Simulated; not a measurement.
The cost of calculations on AlBH2Cl

AlBH2Cl has 5 atoms, and is taken here as neutral and with spin multiplicity 2. A run at the CCSD(T)/def2-TZVPP level (143 basis functions) took 44 s, on 2 threads of an Arm Neoverse V1.

Neighbour distances: B–Cl 1.76 Å, Al–B 2.09 Å, Al–H 1.60 Å, B–H 1.20 Å. Single points, computed with an electronic-structure code. Settings: def2-TZVPP (143 functions); unrestricted. Hardware for each run: 2 threads of an Arm Neoverse V1.

Method     Energy (hartree)  Correlation energy (hartree)  Wall time  Notes
PBE-D4     −728.30258        –                             3.8 s
r²SCAN-D4  −728.59239        –                             7.5 s
B3LYP-D4   −728.71762        –                             4.5 s
PBE0-D4    −728.36725        –                             4.7 s
ωB97M-V    −728.60463        –                             16 s
CCSD(T)    −727.66520        −0.39956                      44 s       11 frozen orbitals

No ratio to PBE-D4 is drawn for the higher levels, because of different settings or searches for a lower state.

The CCSD(T) run was launched with:
    dft run in.yaml --threads 2 --pin off --events-out ev --progress --plain --max-ram 4352MiB

Each time is the wall time of a single run on a shared host, where other jobs can slow it. The times of the program are those of a development build of December 2026. Unless noted, its times include a search for a lower state from other starts. The results hold for the settings shown, and need not be converged.
